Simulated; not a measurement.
# How long does PBE0 take for C6H5N?

C6H5N has 12 atoms, and is taken here with a charge of +1 and with spin multiplicity 2. A run at the PBE0-D4/def2-SVP level (123 basis functions) finished in 4.3 s, on 4 threads of an Arm Neoverse N1. Every run below took under a minute.

Neighbour distances: C–N 1.34 to 1.38 Å, C–C 1.21 to 1.43 Å, N–H 1.01 Å, C–H 1.07 to 1.08 Å. Single points, run with an electronic-structure code. Settings: unrestricted. Hardware for each run: 4 threads of an Arm Neoverse N1.

| Method | Basis | Energy (hartree) | Wall time | Notes |
| --- | --- | --- | --- | --- |
| LDA | def2-TZVPP | −283.56839 | 5.9 s |  |
| PBE-D4 | def2-TZVPP | −285.79437 | 9.2 s |  |
| r²SCAN-D4 | def2-TZVPP | −285.98348 | 20 s |  |
| B3LYP-D4 | def2-TZVPP | −286.16506 | 15 s |  |
| PBE0-D4 | def2-SVP (123 functions) | −285.50069 | 4.3 s |  |
| ωB97M-V | def2-TZVPP | −286.03433 | 38 s |  |
| B2PLYP | def2-TZVPP | −285.89804 | 23 s | 7 frozen orbitals |

No ratio to PBE-D4/def2-TZVPP is drawn for the higher levels, because of different settings or searches for a lower state.

The PBE0-D4/def2-SVP run was launched with `dft run input.yaml --threads 4 --pin off --max-ram 10240MiB --backend cpu --events-out ev --progress --plain --runs-dir out`.

Times are wall-clock times, each measured once on a shared host, where other jobs can slow it. The program was a development build of December 2026, and later builds may differ in speed. Unless noted, its times include a search for a lower state from other starts. Results belong to these settings; their convergence is not shown here.
